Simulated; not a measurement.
# The cost of calculations on CoZn3

The system is a crystal of composition CoZn3. A relaxation of cell and atoms at the r²SCAN level (8 atoms, 8×8×8 k mesh) needed 3.6 min, on 1 thread of an Intel Xeon 6975P-C (Granite Rapids). Every run below took under five minutes.

Starting cell: 8 atoms, space group Pm-3n, edges of 4.704 Å, angles of 90°, 13.01 Å³ per atom. Relaxations of cell and atoms, run with an electronic-structure code. Settings: an 8×8×8 k mesh.
- PBE (plane waves to 420 eV with PAW; no spin polarisation): 82 s on 1 thread of an Arm Neoverse V1; relaxed volume 13.42 Å³/atom, no gap
- r²SCAN (plane waves to 500 eV with PAW; spin-polarised; also populations): 3.6 min on 1 thread of an Intel Xeon 6975P-C (Granite Rapids); relaxed volume 12.97 Å³/atom, no gap, net moment 2.15 μB

No ratio is drawn from the two times, since the runs differ in hardware and settings.

The r²SCAN run was launched with `dft run input.yaml --threads 1 --pin off --max-ram 2560MiB --backend cpu --events-out ev --progress --plain --runs-dir out`.

Each time is the wall time of a single run on a shared host, where other jobs can slow it. The times of the program are those of a development build of December 2026. With spin, its times can include a search for a lower state. Some runs may not have reached the lowest state. Results belong to these settings; their convergence is not shown here.
